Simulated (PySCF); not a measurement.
# The cost of calculations on C6H14O

C6H14O (SMILES CCOC(C)CC) has 21 atoms, and is taken here as neutral and with spin multiplicity 1. An NMR calculation at the ωB97X-D/pcSseg-1 level (189 basis functions) finished in 35 s in PySCF, on 1 thread of an Arm Neoverse V1. Every run below took under a minute.

Neighbour distances: C–O 1.41 to 1.42 Å, C–C 1.52 to 1.54 Å, C–H 1.09 to 1.10 Å. NMR calculations, computed with PySCF 2.14.0 (with in-house routines). Settings: pcSseg-1 (189 functions); density fitting. Each one ran with 1 thread of an Arm Neoverse V1.
- OLYP (continuum solvent, cyclohexane): 24 s; mean C shielding 143.5 ppm, mean H shielding 29.99 ppm, HOMO–LUMO gap 6.27 eV
- ωB97X-D (continuum solvent, benzene): 35 s; mean C shielding 148.1 ppm, mean H shielding 30.14 ppm, HOMO–LUMO gap 12.51 eV

No ratio is drawn from the two times, since the runs differ in settings.

Each time is the wall time of a single run on a shared host, where other jobs can slow it. The results hold for the settings shown, and need not be converged.
